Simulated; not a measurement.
# How long does RPA@PBE take for CuHO2?

CuHO2 has 4 atoms, and is taken here as neutral and with spin multiplicity 1. A run at the RPA@PBE/def2-SVP level (64 basis functions) finished in 54 s, on 1 thread of an AMD EPYC 7R13 (Zen 3). Every run below took under five minutes.

Neighbour distances: Cu–O 1.71 Å, Cu–H 1.43 Å. Single points, run with an electronic-structure code. Settings: def2-SVP (64 functions); unrestricted. Each run used 1 thread of an AMD EPYC 7R13 (Zen 3).

| Method | Energy (hartree) | Correlation energy (hartree) | Dipole (D) | Wall time | Notes |
| --- | --- | --- | --- | --- | --- |
| PBE | −1790.61443 | – | – | 36 s |  |
| r²SCAN | −1790.92892 | – | 0.01 | 92 s | also forces |
| HF | −1788.68844 | – | – | 23 s |  |
| B3LYP | −1791.03504 | – | – | 29 s |  |
| BHLYP | −1790.83630 | – | – | 15 s |  |
| ωB97M-V | −1790.83716 | – | 0.09 | 72 s | also forces |
| B2PLYP | −1790.51548 | – | – | 22 s | 11 frozen orbitals |
| RPA@PBE | −1789.56145 | −1.15321 | – | 54 s | 11 frozen orbitals |

No ratio to PBE is drawn for the higher levels, because of different settings or searches for a lower state. ⟨S²⟩ of the unrestricted determinant reaches 1.71, against 0.00 for a pure spin state.

The RPA@PBE run was launched with `dft run in.yaml --threads 1 --pin off --events-out ev --progress --plain --max-ram 4096MiB --backend cpu`.

Each time is the wall time of a single run on a shared host, where other jobs can slow it. The times of the program are those of a development build of December 2026. Unless noted, its times include a search for a lower state from other starts. The results hold for the settings shown, and need not be converged.
